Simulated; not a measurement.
# Timings for CH2Si2: r²SCAN, CCSD(T) and more

CH2Si2 (SMILES [Si]#C[SiH2-]) has 5 atoms, and is taken here with a charge of −1 and with spin multiplicity 2. A run at the CCSD(T)/def2-SVPD level (84 basis functions) finished in 12 s, on 1 thread of an Arm Neoverse V2. Every run below took under a minute.

Neighbour distances: Si–C 1.68 to 1.77 Å, Si–H 1.52 Å. Single points, computed with an electronic-structure code. Settings: unrestricted. Hardware for each run: 1 thread of an Arm Neoverse V2.
- PBE0 (def2-TZVPD, 141 functions; also forces): 7.5 s; energy −617.95430 hartree
- MP2 (def2-TZVPPD, 167 functions; 11 frozen orbitals): 17 s; energy −617.19270 hartree, correlation energy −0.35365 hartree
- CCSD(T) (def2-SVPD, 84 functions; 11 frozen orbitals): 12 s; energy −616.96666 hartree, correlation energy −0.37195 hartree

No ratio to PBE0/def2-TZVPD is drawn for MP2/def2-TZVPPD or CCSD(T)/def2-SVPD, since the runs differ in settings. ⟨S²⟩ of the unrestricted determinant reaches 1.30, against 0.75 for a pure spin state. The T1 diagnostic reaches 0.064, so coupled cluster is less dependable here than usual.

Another geometry was used too. Neighbour distances: Si–C 1.75 Å, Si–H 1.51 to 1.52 Å. Single point, run with an electronic-structure code. Settings: def2-SVPD (84 functions); unrestricted; no search from other starts. r²SCAN-D4 took 3.9 s on 1 thread of an Arm Neoverse V2. Result: energy −617.92485 hartree.

The CCSD(T)/def2-SVPD run was launched with `dft run input.yaml --threads 1 --pin off --max-ram 2610MiB --events-out events.jsonl --progress --plain --runs-dir runs`.

Times are wall-clock times, each measured once on a shared host, where other jobs can slow it. The program was a development build of December 2026, and later builds may differ in speed. Unless noted, its times include a search for a lower state from other starts. The results hold for the settings shown, and need not be converged.
